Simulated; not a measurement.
# How long does PBE0 take for Zn7S7?

Zn7S7 has 14 atoms, and is taken here with a charge of −1 and with spin multiplicity 2. A run at the PBE0-D4/def2-TZVP level (595 basis functions) needed 7.5 s, on one NVIDIA H100 GPU and 2 threads of an AMD EPYC 7R13 (Zen 3), building on an earlier run.

Neighbour distances: Zn–Zn 2.60 to 2.96 Å, Zn–S 2.20 to 2.45 Å. Single points, computed with an electronic-structure code. Settings: def2-TZVP (595 functions); unrestricted; no search from other starts; density fitting; started from an earlier run. Hardware for each run: one NVIDIA H100 GPU and 2 threads of an AMD EPYC 7R13 (Zen 3).

| Method | Energy (hartree) | Wall time |
| --- | --- | --- |
| PBE-D4 | −15240.90647 | 6.0 s |
| PBE0-D4 | −15241.26008 | 7.5 s |

No cost ratio is given, because of a start from an earlier run.

The PBE0-D4 run was launched with `dft run in.yaml --threads 2 --pin off --events-out ev --progress --plain --max-ram 32768MiB --backend cuda --devices 0, --max-vram 18GiB`.

Each time is the wall time of a single run on a host shared with other jobs, which makes it rough. Other jobs may have used the GPU too. The times of the program are those of a development build of December 2026. The results hold for the settings shown, and need not be converged.
